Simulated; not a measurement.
Timings for C3H7I: BLYP, CCSD(T) and more

C3H7I (SMILES CC(C)I) has 11 atoms, and is taken here as neutral and with spin multiplicity 3, which need not be its ground state. A run at the CCSD(T)/def2-SVP level (103 basis functions) finished in 8.6 min, on 1 thread of an Arm Neoverse V1. Every run below took under ten minutes.

Neighbour distances: C–I 2.17 Å, C–C 1.51 Å, C–H 1.09 to 1.10 Å. Single points, computed with an electronic-structure code. Settings: def2-SVP (103 functions); unrestricted; core potential. Each run used 1 thread of an Arm Neoverse V1.

Method   Energy (hartree)  Correlation energy (hartree)  Wall time  Notes
BLYP     −415.84000        –                             91 s
revPBE   −415.98779        –                             2.0 min
HF       −414.09359        –                             40 s
B3LYP    −416.07975        –                             3.6 min
PBE0     −415.85178        –                             4.8 min
ωB97M-V  −415.88038        –                             9.4 min
B2PLYP   −415.54939        –                             2.4 min    7 frozen orbitals
MP2      −414.63300        −0.53942                      35 s       7 frozen orbitals
CCSD(T)  −414.70272        −0.60914                      8.6 min    7 frozen orbitals

No ratio to BLYP is drawn for the higher levels, because of different settings or searches for a lower state. MP2 gives 89 % of the correlation energy of CCSD(T).

The CCSD(T) run was launched with:
    dft run input.yaml --threads 1 --pin off --max-ram 3480MiB --events-out events.jsonl --progress --plain --runs-dir runs

Each time is the wall time of a single run on a shared host, where other jobs can slow it. The program was a development build of December 2026, and later builds may differ in speed. Unless noted, its times include a search for a lower state from other starts. Results belong to these settings; their convergence is not shown here.
